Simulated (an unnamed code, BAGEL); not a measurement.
# What HF and r²SCAN cost for CH8NSi

CH8NSi (SMILES C[NH2+][SiH3]) has 11 atoms, and is taken here with a charge of +1 and with spin multiplicity 3, which need not be its ground state. A run at the r²SCAN-D4/def2-SVP level (86 basis functions) took 2.8 s in the unnamed code, on 2 threads of an Arm Neoverse V1. Every run below took under ten seconds.

Neighbour distances include: Si–N 1.92 Å, C–N 1.48 Å, Si–H 1.46 Å, N–H 1.02 Å. Single point, computed with the unnamed code. Settings: def2-SVP (86 functions); unrestricted; no search from other starts. r²SCAN-D4 took 2.8 s on 2 threads of an Arm Neoverse V1. Result: energy −386.38396 hartree.

Neighbour distances include: Si–N 1.92 Å, C–N 1.48 Å, Si–H 1.46 Å, N–H 1.02 Å. Single point, computed with BAGEL 1.2.2. Settings: cc-pVDZ (86 functions); restricted open-shell; density fitting with qzvpp-jkfit. HF took 2.6 s on 1 thread of an Arm Neoverse V1. Result: energy −385.39143 hartree.

The r²SCAN-D4/def2-SVP run was launched with `dft run input.yaml --threads 2 --pin off --max-ram 4350MiB --events-out events.jsonl --progress --plain --runs-dir runs`.

Times are wall-clock times, each measured once on a shared host, where other jobs can slow it. The times of the unnamed code are those of a development build of December 2026. The results hold for the settings shown, and need not be converged.
